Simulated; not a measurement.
# C8H18O: results and run times by method

C8H18O (SMILES CC(C)(C)OC(C)(C)C) has 27 atoms, and is taken here as neutral and with spin multiplicity 1. A run at the CCSD(T)/def2-TZVPP level (531 basis functions) finished in 2.0 min, on one NVIDIA H100 GPU and 5 threads of an AMD EPYC 7R13 (Zen 3).

Neighbour distances: C–O 1.43 Å, C–C 1.52 to 1.53 Å, C–H 1.09 Å. Single points, computed with an electronic-structure code. Hardware for each run: one NVIDIA H100 GPU and 5 threads of an AMD EPYC 7R13 (Zen 3).

| Method | Basis | Energy (hartree) | Correlation energy (hartree) | HOMO–LUMO gap (eV) | Dipole (D) | Wall time | Notes |
| --- | --- | --- | --- | --- | --- | --- | --- |
| BLYP-D4 | def2-TZVPP (531 functions) | −390.89539 | – | 5.69 | – | 17 s |  |
| revPBE-D4 | def2-TZVPP (531 functions) | −391.00126 | – | 5.82 | – | 12 s |  |
| B97M-V | def2-TZVPP (531 functions) | −391.05781 | – | 6.34 | – | 11 s |  |
| r²SCAN-D4 | def2-TZVPP (531 functions) | −390.83318 | – | 6.74 | 1.01 | 11 s | also forces |
| HSE06-D4 | def2-TZVPP (531 functions) | −390.58270 | – | 7.32 | – | 16 s |  |
| PBE0-D4 | def2-TZVPP (531 functions) | −390.60826 | – | 8.09 | – | 8.0 s |  |
| ωB97X-V | def2-TZVPP (531 functions) | −390.95942 | – | 12.33 | – | 12 s |  |
| PBE-QIDH | def2-TZVPP (531 functions) | −390.54386 | – | – | – | 20 s | 9 frozen orbitals |
| MP2 | def2-QZVPP (1053 functions) | −390.20843 | −1.76410 | – | – | 14 s | 9 frozen orbitals |
| RPA@PBE | def2-TZVPP (531 functions) | −391.08575 | −2.75025 | – | – | 10 s | 9 frozen orbitals |
| CCSD(T) | def2-TZVPP (531 functions) | −390.24085 | −1.81465 | – | – | 2.0 min | 9 frozen orbitals |

No ratio to BLYP-D4/def2-TZVPP is drawn for the higher levels, because of different settings or a GPU on a shared host.

The CCSD(T)/def2-TZVPP run was launched with `dft run in.yaml --threads 5 --pin off --events-out ev --progress --plain --max-ram 66560MiB --backend cuda --devices 0, --max-vram 37GiB`.

Each time is the wall time of a single run on a host shared with other jobs, which makes it rough. Other jobs may have used the GPU too. The program was a development build of December 2026, and later builds may differ in speed. Unless noted, its times include a search for a lower state from other starts. Results belong to these settings; their convergence is not shown here.
